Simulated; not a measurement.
# Timings for YH3O3: PBE and r²SCAN

The system is a crystal of composition YH3O3. A run at the r²SCAN level (14 atoms, 4×7×4 k mesh) took 76 s, on 1 thread of an Arm Neoverse V2. Every run below took under five minutes.

Cell: 14 atoms, space group Pm, edges of 6.367, 3.484 and 6.463 Å, angles of 90°, 118.3° and 90°, 9.02 Å³ per atom. Single points with forces and stress, run with an electronic-structure code. Settings: no spin polarisation.

| Method | Basis | k mesh | Gap (eV) | Pressure (GPa) | Largest force (eV/Å) | Wall time | Hardware | Notes |
| --- | --- | --- | --- | --- | --- | --- | --- | --- |
| PBE-D3(BJ) | PAW, 420 eV | 4×6×4 | 3.91 | −2.7 | 0.130 | 16 s | 2 threads, Intel Xeon Platinum 8259CL (Cascade Lake) |  |
| r²SCAN | PAW, 500 eV | 4×7×4 | 4.46 | −4.0 | 0.495 | 76 s | 1 thread, Arm Neoverse V2 | also populations, fields on a grid and field gradients |

No ratio is drawn from the two times, since the runs differ in hardware and settings.

The r²SCAN run was launched with `dft run input.yaml --threads 1 --pin off --max-ram 2560MiB --backend cpu --events-out ev --progress --plain --runs-dir out`.

Times are wall-clock times, each measured once on a host shared with other jobs, which makes it rough. The times of the program are those of a development build of December 2026. Gaps are read on the k mesh, which can miss the band edges. Results belong to these settings; their convergence is not shown here.
